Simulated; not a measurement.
# Timings for CP3: PBE and r²SCAN

The system is a crystal of composition CP3. A run at the r²SCAN level (8 atoms, 6×6×6 k mesh) took 17 s, on 1 thread of an Intel Xeon Platinum 8259CL (Cascade Lake). Every run below took under a minute.

Cell: 8 atoms, space group R-3m, edges of 5.123 Å, angles of 75.4°, 15.42 Å³ per atom. Single points with forces and stress, computed with an electronic-structure code. Settings: a 6×6×6 k mesh; no spin polarisation. Each run used 1 thread of an Intel Xeon Platinum 8259CL (Cascade Lake).

| Method | Basis | Gap (eV) | Pressure (GPa) | Largest force (eV/Å) | Wall time |
| --- | --- | --- | --- | --- | --- |
| PBE | PAW, 420 eV | none | 0.0 | 0.007 | 7.1 s |
| r²SCAN | PAW, 500 eV | none | −1.8 | 0.299 | 17 s |

No cost ratio is given, since the runs differ in settings.

The r²SCAN run was launched with `dft run input.yaml --threads 1 --pin off --max-ram 2560MiB --backend cpu --events-out ev --progress --plain --runs-dir out`.

Each time is the wall time of a single run on a host shared with other jobs, which makes it rough. The program was a development build of December 2026, and later builds may differ in speed. Results belong to these settings; their convergence is not shown here.
